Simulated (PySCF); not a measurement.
# How long does ωB97X take for C7H7FN?

C7H7FN (SMILES N=Cc1ccccc1.[F-]) has 16 atoms, and is taken here with a charge of −1 and with spin multiplicity 1. A run at the ωB97X-D3(BJ)/ma-def2-SVP level (197 basis functions) took 10 s in PySCF, on 1 thread of an Intel Xeon 6975P-C (Granite Rapids). Every run below took under a minute.

Neighbour distances: C–N 1.29 Å, C–C 1.39 to 1.49 Å, N–H 1.02 Å, C–H 1.09 to 1.10 Å. No bond of normal length joins C7H7N and F, which come within 2.13 Å. Single points, computed with PySCF 2.14.0 (with in-house routines). Settings: density fitting. Each run used 1 thread of an Intel Xeon 6975P-C (Granite Rapids).

| Method | Basis | Energy (hartree) | HOMO–LUMO gap (eV) | Wall time | Notes |
| --- | --- | --- | --- | --- | --- |
| BP86-D3(BJ) | 6-311+G** (240 functions) | −425.82308 | 3.86 | 12 s | continuum solvent, water |
| ωB97X-D3(BJ) | ma-def2-SVP (197 functions) | −425.52274 | 10.05 | 10 s | continuum solvent, dichloromethane |

No ratio is drawn from the two times, since the runs differ in settings.

Each time is the wall time of a single run on a host shared with other jobs, which makes it rough. Results belong to these settings; their convergence is not shown here.
